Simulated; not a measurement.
# Ca2Al2O3: results and run times by method

The system is a crystal of composition Ca2Al2O3. A run at the r²SCAN level (14 atoms, 6×6×6 k mesh) needed 19 s, on 1 thread of an Intel Xeon 6975P-C (Granite Rapids).

Cell: 14 atoms, space group I2_13, edges of 6.415 Å, angles of 109.5°, 14.52 Å³ per atom. Single points with forces and stress, run with an electronic-structure code. Settings: no spin polarisation. Each run used 1 thread of an Intel Xeon 6975P-C (Granite Rapids).
- PBE (plane waves to 420 eV with PAW; 4×4×4 mesh): 3.8 s; no gap, pressure 0.0 GPa, largest force 0.006 eV/Å
- r²SCAN (plane waves to 500 eV with PAW; 6×6×6 mesh): 19 s; no gap, pressure −2.8 GPa, largest force 0.424 eV/Å

No cost ratio is given, since the runs differ in settings.

The r²SCAN run was launched with `dft run input.yaml --threads 1 --pin off --max-ram 2560MiB --backend cpu --events-out ev --progress --plain --runs-dir out`.

Each time is the wall time of a single run on a host shared with other jobs, which makes it rough. The times of the program are those of a development build of December 2026. The results hold for the settings shown, and need not be converged.
